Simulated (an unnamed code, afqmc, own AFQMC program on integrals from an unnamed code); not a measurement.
How long does AFQMC/HF take for CrN2H4O?

CrN2H4O has 8 atoms, and is taken here as neutral and with spin multiplicity 3, which need not be its ground state. A run at the AFQMC/HF/def2-SVP level (93 basis functions) finished in 1.8 min in afqmc, on one NVIDIA H100 GPU and 2 threads of an AMD EPYC 7R13 (Zen 3), building on an earlier run.

Neighbour distances: Cr–O 1.55 Å, Cr–N 1.82 Å, N–H 1.02 Å. Single points, computed with the unnamed code. Settings: unrestricted.

Method   Basis                      Energy (hartree)  Hardware                                           Notes
PBE      def2-TZVP (162 functions)  −1231.33015       1 × NVIDIA H100 + 1 thread, AMD EPYC 7R13 (Zen 3)
r²SCAN   def2-TZVP (162 functions)  −1231.63110       1 × NVIDIA H100 + 1 thread, AMD EPYC 7R13 (Zen 3)
B3LYP    def2-TZVP (162 functions)  −1231.75796       1 × NVIDIA H100 + 1 thread, AMD EPYC 7R13 (Zen 3)
PBE0     def2-TZVP (162 functions)  −1231.29949       1 × NVIDIA H100 + 1 thread, AMD EPYC 7R13 (Zen 3)
ωB97M-V  def2-TZVP (162 functions)  −1231.57512       1 × NVIDIA H100 + 1 thread, AMD EPYC 7R13 (Zen 3)
B2PLYP   def2-SVP (93 functions)    −1230.89205       1 thread, AMD EPYC 7R13 (Zen 3)                    12 frozen orbitals
B2PLYP   def2-TZVP (162 functions)  −1231.32978       1 × NVIDIA H100 + 1 thread, AMD EPYC 7R13 (Zen 3)  12 frozen orbitals

No ratio to PBE/def2-TZVP is drawn for the higher levels, because of different hardware or settings or searches for a lower state. ⟨S²⟩ of the unrestricted determinant reaches 2.17, against 2.00 for a pure spin state.

The geometry is the same as above. Single point, run with afqmc (an in-house AFQMC program). Settings: def2-SVP (93 functions); restricted open-shell; 26 correlated electrons; integrals made beforehand. AFQMC/HF (phaseless, with the HF trial state; statistical error 1.39 millihartree) took 1.8 min on one NVIDIA H100 GPU and 2 threads of an AMD EPYC 7R13 (Zen 3). Result: energy −1229.82393 hartree.

The AFQMC/HF/def2-SVP run was launched with:
    afqmc ham --method phaseless --trial hf --walkers 2200 --populations 20 --least-time 40 --time-step 0.005 --steps-per-block 20 --equilibration-blocks 160 --max-blocks 4000 --target-error 0.0014999999999999998 --factor-cut 1e-05 --start spin_pure --seed 1211 --taylor-order 6

Each time is the wall time of a single run on a shared host, where other jobs can slow it. Other jobs may have used the GPU too. The results hold for the settings shown, and need not be converged.
